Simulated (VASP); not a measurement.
Timings for TcRh3: PBEsol and r²SCAN

The system is a crystal of composition TcRh3. A relaxation of cell and atoms at the r²SCAN level (4 atoms, 7×7×7 k mesh) needed 5.8 min in VASP, with 1 MPI rank on an AMD EPYC (Zen 5). Every run below took under ten minutes.

Starting cell: 4 atoms, space group Pm-3m, edges of 3.812 Å, angles of 90°, 13.85 Å³ per atom. Relaxation of cell and atoms, run with VASP 6.6.1. Settings: plane waves to 550 eV with PAW (Rh_pv, Tc_pv); a 7×7×7 k mesh; no spin polarisation. r²SCAN took 5.8 min with 1 MPI rank on an AMD EPYC (Zen 5). Result: relaxed volume 13.84 Å³/atom, no gap.

The time of r²SCAN includes a first relaxation with PBE, which took 70 s.

Starting cell: 4 atoms, space group Pm-3m, edges of 3.812 Å, angles of 90°, 13.85 Å³ per atom. Relaxation of cell and atoms, run with VASP 6.6.1. Settings: plane waves to 600 eV with PAW (Rh_pv, Tc_pv); a 7×7×7 k mesh; no spin polarisation. PBEsol took 3.0 min with 1 MPI rank on an Intel Xeon Platinum 8259CL (Cascade Lake). Result: relaxed volume 13.58 Å³/atom, no gap.

Each step of the r²SCAN run was launched with:
    mpirun -np 1 vasp_std > vasp.out

Times are wall-clock times, each measured once on a host shared with other jobs, which makes it rough. The results hold for the settings shown, and need not be converged.
